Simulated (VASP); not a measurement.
# What PBE and HSE06 cost for Na2PdF6

The system is a crystal of composition Na2PdF6 with a charge of +1 per cell. A run at the HSE06 level (9 atoms, 2×2×3 k mesh) took 7.9 min in VASP, with 1 MPI rank on an Intel Xeon. Every run below took under ten minutes.

Cell: 9 atoms, space group P-3m1, edges of 5.347, 5.347 and 4.365 Å, angles of 90°, 90° and 120°, 12.01 Å³ per atom. Single points with forces and stress, computed with VASP 6.6.1. Settings: no spin polarisation. Hardware for each run: 1 MPI rank on an Intel Xeon.
- PBE (plane waves to 600 eV with PAW (F, Na_pv, Pd); 7×7×8 mesh): 8.3 min; no gap, largest force 2.876 eV/Å
- HSE06 (plane waves to 520 eV with PAW (F, Na_pv, Pd); 2×2×3 mesh; PRECFOCK = Fast; also fields on a grid): 7.9 min; no gap, largest force 2.841 eV/Å

No ratio is drawn from the two times, since the runs differ in settings. The forces show that the atoms are well away from equilibrium. The time of HSE06 includes a first step with PBE, which took 17 s.

Each step of the HSE06 run was launched with `mpirun -np 1 vasp_std > vasp.out`.

Each time is the wall time of a single run on a host shared with other jobs, which makes it rough. The 2×2×3 mesh is coarse, and a denser one would cost more. Results belong to these settings; their convergence is not shown here.
